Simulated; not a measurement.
# How long does CCSD(T) take for C5H3F2P?

C5H3F2P (SMILES Fc1ccc(F)pc1) has 11 atoms, and is taken here as neutral and with spin multiplicity 1. A run at the CCSD(T)/def2-SVP level (131 basis functions) took 16 s, on 2 threads of an Intel Xeon 6975P-C (Granite Rapids).

Neighbour distances: C–P 1.75 to 1.77 Å, C–F 1.35 Å, C–C 1.40 Å, C–H 1.10 Å. Single points, run with an electronic-structure code. Each run used 2 threads of an Intel Xeon 6975P-C (Granite Rapids).

| Method | Basis | Energy (hartree) | Correlation energy (hartree) | Wall time | Notes |
| --- | --- | --- | --- | --- | --- |
| MP2 | def2-TZVPP (301 functions) | −732.24754 | −1.41602 | 16 s | 12 frozen orbitals |
| CCSD(T) | def2-SVP (131 functions) | −731.45307 | −1.20216 | 16 s | 12 frozen orbitals |

No ratio is drawn from the two times, since the runs differ in settings.

Another geometry was used too. Neighbour distances: C–P 1.73 to 1.74 Å, C–F 1.35 Å, C–C 1.38 to 1.39 Å, C–H 1.08 Å. Single point, run with an electronic-structure code. Settings: def2-SVP (131 functions); no search from other starts. r²SCAN-D4 took 2.0 s on 2 threads of an Intel Xeon 6975P-C (Granite Rapids). Result: energy −732.73247 hartree, HOMO–LUMO gap 3.82 eV.

The CCSD(T)/def2-SVP run was launched with `dft run input.yaml --threads 2 --pin off --max-ram 5220MiB --events-out events.jsonl --progress --plain --runs-dir runs`.

Each time is the wall time of a single run on a shared host, where other jobs can slow it. The program was a development build of December 2026, and later builds may differ in speed. Unless noted, its times include a search for a lower state from other starts. The results hold for the settings shown, and need not be converged.
